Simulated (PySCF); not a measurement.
# C8H8F: results and run times by method

C8H8F (SMILES [CH2+]c1cccc(CF)c1) has 17 atoms, and is taken here with a charge of +1 and with spin multiplicity 1. An NMR calculation at the PBE0/pcSseg-1 level (193 basis functions) took 56 s in PySCF, on 1 thread of an Arm Neoverse N1.

Neighbour distances: C–F 1.36 Å, C–C 1.36 to 1.50 Å, C–H 1.08 to 1.10 Å. NMR calculations, computed with PySCF 2.14.0 (with in-house routines). Settings: density fitting. Each run used 1 thread of an Arm Neoverse N1.
- B97-D (STO-3G, 53 functions; continuum solvent, cyclohexane): 17 s; mean C shielding 112.5 ppm, mean H shielding 25.03 ppm, HOMO–LUMO gap 0.22 eV
- PBE0 (pcSseg-1, 193 functions; also field gradients and a triplet excitation): 56 s; mean C shielding 32.5 ppm, mean H shielding 23.28 ppm, HOMO–LUMO gap 3.61 eV

No ratio is drawn from the two times, since the runs differ in settings.

Each time is the wall time of a single run on a host shared with other jobs, which makes it rough. The results hold for the settings shown, and need not be converged.
